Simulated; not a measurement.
# How long does r²SCAN take for AlAs4?

The system is a crystal of composition AlAs4. A run at the r²SCAN level (10 atoms, 6×6×4 k mesh) needed 2.0 min, on 1 thread of an Arm Neoverse V2.

Cell: 10 atoms, space group P2_1/c, edges of 5.348, 5.381 and 7.750 Å, angles of 90°, 101.6° and 90°, 21.85 Å³ per atom. Single points with forces and stress, computed with an electronic-structure code. Settings: no spin polarisation. Each one ran with 1 thread of an Arm Neoverse V2.

| Method | Basis | k mesh | Gap (eV) | Pressure (GPa) | Largest force (eV/Å) | Wall time |
| --- | --- | --- | --- | --- | --- | --- |
| PBE | PAW, 420 eV | 4×4×4 | none | −0.2 | 0.073 | 30 s |
| r²SCAN | PAW, 500 eV | 6×6×4 | none | −2.0 | 0.238 | 2.0 min |

No cost ratio is given, since the runs differ in settings.

The r²SCAN run was launched with `dft run input.yaml --threads 1 --pin off --max-ram 2560MiB --backend cpu --events-out ev --progress --plain --runs-dir out`.

Each time is the wall time of a single run on a shared host, where other jobs can slow it. The program was a development build of December 2026, and later builds may differ in speed. The results hold for the settings shown, and need not be converged.
